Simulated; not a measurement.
# Timings for C6H15Ga: PBE, CCSD(T) and more

C6H15Ga has 22 atoms, and is taken here as neutral and with spin multiplicity 1. A run at the CCSD(T)/def2-TZVPP level took 32 s, on one NVIDIA H100 GPU and 4 threads of an AMD EPYC 7R13 (Zen 3). Every run below took under a minute.

Neighbour distances: Ga–C 1.98 to 2.30 Å, C–C 1.40 to 1.53 Å, Ga–H 1.68 Å, C–H 1.09 to 1.10 Å. The geometry comes from a search for a transition state. Single points, run with an electronic-structure code. Settings: def2-TZVPP. Hardware for each run: one NVIDIA H100 GPU and 4 threads of an AMD EPYC 7R13 (Zen 3).

| Method | Energy (hartree) | Dipole (D) | Wall time | Notes |
| --- | --- | --- | --- | --- |
| PBE-D4 | −2161.93312 | 0.89 | 6.7 s | also forces |
| r²SCAN-D4 | −2162.39618 | 1.01 | 6.6 s | also forces |
| B3LYP-D4 | −2162.64533 | 1.06 | 7.1 s | also forces |
| PBE0-D4 | −2162.01348 | 1.08 | 7.4 s | also forces |
| ωB97M-V | −2162.29299 | 1.21 | 10 s | also forces |
| PBE-QIDH | −2161.63020 | – | 7.3 s |  |
| MP2 | −2160.51070 | – | 4.3 s |  |
| CCSD(T) | −2160.63591 | – | 32 s |  |

No ratio to PBE-D4 is drawn for the higher levels, because of different settings or a GPU on a shared host.

Each time is the wall time of a single run on a host shared with other jobs, which makes it rough. Other jobs may have used the GPU too. The times of the program are those of a development build of December 2026. Unless noted, its times include a search for a lower state from other starts. Results belong to these settings; their convergence is not shown here.
